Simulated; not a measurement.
# The cost of calculations on CH4CuGaSi

CH4CuGaSi has 8 atoms, and is taken here as neutral and with spin multiplicity 1. A run at the CCSD(T)/def2-SVP level (115 basis functions) took 14 s, on 2 threads of an Intel Xeon 6975P-C (Granite Rapids). Every run below took under a minute.

Neighbour distances include: Cu–Ga 2.38 Å, Ga–Si 2.68 Å, Cu–Si 2.37 Å, Ga–C 1.98 Å. Single points, computed with an electronic-structure code. Each one ran with 2 threads of an Intel Xeon 6975P-C (Granite Rapids).

| Method | Basis | Energy (hartree) | Correlation energy (hartree) | Wall time | Notes |
| --- | --- | --- | --- | --- | --- |
| MP2 | def2-TZVPP (241 functions) | −3892.66720 | −1.40526 | 11 s | 20 frozen orbitals |
| CCSD(T) | def2-SVP (115 functions) | −3891.51247 | −0.87307 | 14 s | 20 frozen orbitals |

No ratio is drawn from the two times, since the runs differ in settings.

The CCSD(T)/def2-SVP run was launched with `dft run input.yaml --threads 2 --pin off --max-ram 4350MiB --events-out events.jsonl --progress --plain --runs-dir runs`.

Each time is the wall time of a single run on a shared host, where other jobs can slow it. The times of the program are those of a development build of December 2026. Unless noted, its times include a search for a lower state from other starts. The results hold for the settings shown, and need not be converged.
